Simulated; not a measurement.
# How long does r²SCAN take for C5H7FN?

C5H7FN (SMILES C#[N+]CC(=C)CF) has 14 atoms, and is taken here with a charge of +1 and with spin multiplicity 1. A run at the r²SCAN-D4/def2-SVP level (133 basis functions) needed 1.9 s, on 4 threads of an Arm Neoverse V1. Every run below took under ten seconds.

Neighbour distances: C–F 1.38 Å, C–N 1.14 to 1.37 Å, C–C 1.32 to 1.53 Å, C–H 1.06 to 1.10 Å. Single points, computed with an electronic-structure code. Each one ran with 4 threads of an Arm Neoverse V1.
- r²SCAN-D4 (def2-SVP, 133 functions; no search from other starts): 1.9 s; energy −348.53285 hartree
- HF (STO-3G, 42 functions): 0.18 s; energy −342.57160 hartree

No cost ratio is given, since the runs differ in settings.

The r²SCAN-D4/def2-SVP run was launched with `dft run input.yaml --threads 4 --pin off --max-ram 7830MiB --events-out events.jsonl --progress --plain --runs-dir runs`.

Each time is the wall time of a single run on a host shared with other jobs, which makes it rough. The times of the program are those of a development build of December 2026. Unless noted, its times include a search for a lower state from other starts. Results belong to these settings; their convergence is not shown here.
